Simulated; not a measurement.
CeN6H18 at 8 levels of theory: results, times and hardware

CeN6H18 has 25 atoms, and is taken here with a charge of +3 and with spin multiplicity 2. A run at the RPA@PBE/def2-SVP level (252 basis functions) took 67 s, on 4 threads of an Arm Neoverse V2, building on an earlier run. Every run below took under ten minutes.

Neighbour distances: Ce–N 2.64 Å, N–H 1.04 Å. Single points, run with an electronic-structure code. Settings: unrestricted; core potential. Each one ran with 4 threads of an Arm Neoverse V2.

Method     Basis                        Energy (hartree)  Correlation energy (hartree)  Wall time  Notes
PBE-D4     def2-SVP (252 functions)     −812.94561        –                             32 s       no search from other starts; started from an earlier run
r²SCAN-D4  def2-TZVP (387 functions)    −813.69966        –                             1.7 min    no search from other starts; started from an earlier run
HF         def2-mTZVPP (303 functions)  −810.22658        –                             2.9 min
HSE06-D4   def2-TZVP (387 functions)    −813.33959        –                             6.0 min    no search from other starts; also forces
PBE0-D4    def2-SVP (252 functions)     −812.97510        –                             56 s       no search from other starts; started from an earlier run
B2PLYP     def2-TZVP (387 functions)    −813.29510        –                             2.8 min    10 frozen orbitals; no search from other starts; started from an earlier run
MP2        def2-SVP (252 functions)     −811.80193        −1.94514                      46 s       10 frozen orbitals; no search from other starts; started from an earlier run
RPA@PBE    def2-SVP (252 functions)     −812.62362        −2.86280                      67 s       10 frozen orbitals; no search from other starts; started from an earlier run

No ratio to PBE-D4/def2-SVP is drawn for the higher levels, because of different settings or a start from an earlier run.

The RPA@PBE/def2-SVP run was launched with:
    dft run in.yaml --threads 4 --pin off --events-out ev --progress --plain --max-ram 6963MiB

Times are wall-clock times, each measured once on a host shared with other jobs, which makes it rough. The times of the program are those of a development build of December 2026. Unless noted, its times include a search for a lower state from other starts. Results belong to these settings; their convergence is not shown here.
